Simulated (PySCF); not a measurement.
# Timings for LiClF: PBE, HSE06 and more

LiClF has 3 atoms, and is taken here with a charge of +1 and with spin multiplicity 1. A run at the HSE06/def2-TZVP level (82 basis functions) finished in 2.6 s in PySCF, on 1 thread of an Intel Xeon Platinum 8259CL (Cascade Lake). Every run below took under ten seconds.

Neighbour distances: Cl–F 1.68 Å, Li–F 1.80 Å. Single points, computed with PySCF 2.14.0 (with in-house routines). Settings: def2-TZVP (82 functions); density fitting. Hardware for each run: 1 thread of an Intel Xeon Platinum 8259CL (Cascade Lake).

| Method | Energy (hartree) | HOMO–LUMO gap (eV) | Wall time |
| --- | --- | --- | --- |
| BLYP-D3(BJ) | −567.32412 | 2.73 | 1.9 s |
| PBE-D3(BJ) | −567.02233 | 2.73 | 1.9 s |
| r²SCAN-D3(BJ) | −567.24448 | 3.26 | 2.8 s |
| HF | −566.16242 | 14.01 | 0.30 s |
| B97-2 | −567.33182 | 5.25 | 1.2 s |
| HSE06 | −567.08508 | 4.84 | 2.6 s |
| PBE0-D3(BJ) | −567.05604 | 5.65 | 1.0 s |

No ratio to PBE-D3(BJ) is drawn for the higher levels, because of different settings or a very short run.

Times are wall-clock times, each measured once on a host shared with other jobs, which makes it rough. The results hold for the settings shown, and need not be converged.
